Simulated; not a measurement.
# The cost of calculations on C2H6CuN4S2

C2H6CuN4S2 has 15 atoms, and is taken here with a charge of +1 and with spin multiplicity 1. A run at the PBE0-D4/def2-TZVP level (341 basis functions) took 16 s, on 4 threads of an Arm Neoverse V2. Every run below took under a minute.

Neighbour distances: Cu–N 1.92 to 2.11 Å, C–S 1.60 Å, C–N 1.20 Å, N–H 1.02 Å. Single points, computed with an electronic-structure code. Settings: def2-TZVP (341 functions); no search from other starts. Hardware for each run: 4 threads of an Arm Neoverse V2.
- LDA (started from an earlier run): 3.8 s; energy −2727.71938 hartree, HOMO–LUMO gap 0.27 eV
- PBE-D4 (started from an earlier run): 6.5 s; energy −2734.78995 hartree, HOMO–LUMO gap 0.30 eV
- PBE0-D4: 16 s; energy −2734.80562 hartree, HOMO–LUMO gap 1.82 eV

No ratio to PBE-D4 is drawn for PBE0-D4, since the runs differ in settings.

The PBE0-D4 run was launched with `dft run in.yaml --threads 4 --pin off --events-out ev --progress --plain --max-ram 6963MiB`.

Each time is the wall time of a single run on a shared host, where other jobs can slow it. The program was a development build of December 2026, and later builds may differ in speed. The results hold for the settings shown, and need not be converged.
